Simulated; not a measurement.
Timings for Hf6In2O15: PBE, r²SCAN and more

The system is a periodic cell of composition Hf6In2O15. A relaxation of cell and atoms at the r²SCAN level (23 atoms, 2×4×4 k mesh) finished in 17 min, on 8 threads of an Intel Xeon at 2.5 GHz (Skylake/Cascade Lake).

Starting cell: 23 atoms, space group P1, edges of 10.188, 5.151 and 5.276 Å, angles of 90°, 99.6° and 90°, 11.87 Å³ per atom. Relaxations of cell and atoms, computed with an electronic-structure code. Settings: a 2×4×4 k mesh; no spin polarisation.

Method  Basis                         Relaxed volume (Å³/atom)  Gap (eV)  Wall time  Hardware
PBE     PAW (an earlier set), 420 eV  12.84                     2.88      2.7 min    8 threads, AMD EPYC 9R14 (Zen 4)
PBEsol  PAW (an earlier set), 420 eV  12.19                     2.41      85 s       8 threads, AMD EPYC 9R14 (Zen 4)
r²SCAN  PAW (an earlier set), 500 eV  12.47                     3.53      17 min     8 threads, Intel Xeon at 2.5 GHz (Skylake/Cascade Lake)

No ratio to PBE is drawn for r²SCAN, since the runs differ in hardware and settings.

The r²SCAN run was launched with:
    dft run input.yaml --threads 8 --pin off --max-ram 24576MiB --backend cpu --events-out ev --progress --plain --runs-dir out

Each time is the wall time of a single run on a shared host, where other jobs can slow it. The program was a development build of December 2026, and later builds may differ in speed. Gaps are read on the k mesh, which can miss the band edges. Results belong to these settings; their convergence is not shown here.
